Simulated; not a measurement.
# C2H8AlO2: results and run times by method

C2H8AlO2 (SMILES C[OH+][Al]([CH3])[OH]) has 13 atoms, and is taken here with a charge of +1 and with spin multiplicity 1. A run at the CCSD(T)/def2-SVP level (114 basis functions) took 12 s, on 2 threads of an Arm Neoverse V1. Every run below took under a minute.

Neighbour distances include: Al–O 1.68 to 1.87 Å, Al–C 1.93 Å, C–O 1.48 Å, O–H 0.96 to 0.98 Å. Single points, computed with an electronic-structure code. Each one ran with 2 threads of an Arm Neoverse V1.
- MP2 (def2-TZVPP, 278 functions; 9 frozen orbitals): 6.9 s; energy −472.92489 hartree, correlation energy −0.90351 hartree
- CCSD(T) (def2-SVP, 114 functions; 9 frozen orbitals): 12 s; energy −472.44416 hartree, correlation energy −0.78589 hartree

No cost ratio is given, since the runs differ in settings.

Another geometry was used too. Neighbour distances include: Al–O 1.63 to 1.86 Å, Al–C 1.96 Å, C–O 1.44 Å, O–H 0.95 to 0.97 Å. Single point, run with an electronic-structure code. Settings: def2-SVP (114 functions); no search from other starts. r²SCAN-D4 took 2.2 s on 2 threads of an Arm Neoverse V1. Result: energy −473.33982 hartree.

The CCSD(T)/def2-SVP run was launched with `dft run input.yaml --threads 2 --pin off --max-ram 4350MiB --events-out events.jsonl --progress --plain --runs-dir runs`.

Each time is the wall time of a single run on a host shared with other jobs, which makes it rough. The times of the program are those of a development build of December 2026. Unless noted, its times include a search for a lower state from other starts. The results hold for the settings shown, and need not be converged.
